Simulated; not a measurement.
# What PBE and r²SCAN cost for VOs2Al

The system is a crystal of composition VOs2Al. A relaxation of cell and atoms at the r²SCAN level (4 atoms, 14×14×14 k mesh) needed 88 s, on 1 thread of an Intel Xeon Platinum 8259CL (Cascade Lake).

Starting cell: 4 atoms, space group Fm-3m, edges of 4.267 Å, angles of 60°, 13.74 Å³ per atom. Relaxations of cell and atoms, computed with an electronic-structure code. Settings: a 14×14×14 k mesh; no spin polarisation.

| Method | Basis | Relaxed volume (Å³/atom) | Gap (eV) | Wall time | Hardware |
| --- | --- | --- | --- | --- | --- |
| PBE | PAW, 420 eV | 13.72 | none | 33 s | 1 thread, Arm Neoverse V1 |
| r²SCAN | PAW, 500 eV | 13.48 | none | 88 s | 1 thread, Intel Xeon Platinum 8259CL (Cascade Lake) |

No cost ratio is given, since the runs differ in hardware and settings.

The r²SCAN run was launched with `dft run input.yaml --threads 1 --pin off --max-ram 2560MiB --backend cpu --events-out ev --progress --plain --runs-dir out`.

Each time is the wall time of a single run on a shared host, where other jobs can slow it. The program was a development build of December 2026, and later builds may differ in speed. The results hold for the settings shown, and need not be converged.
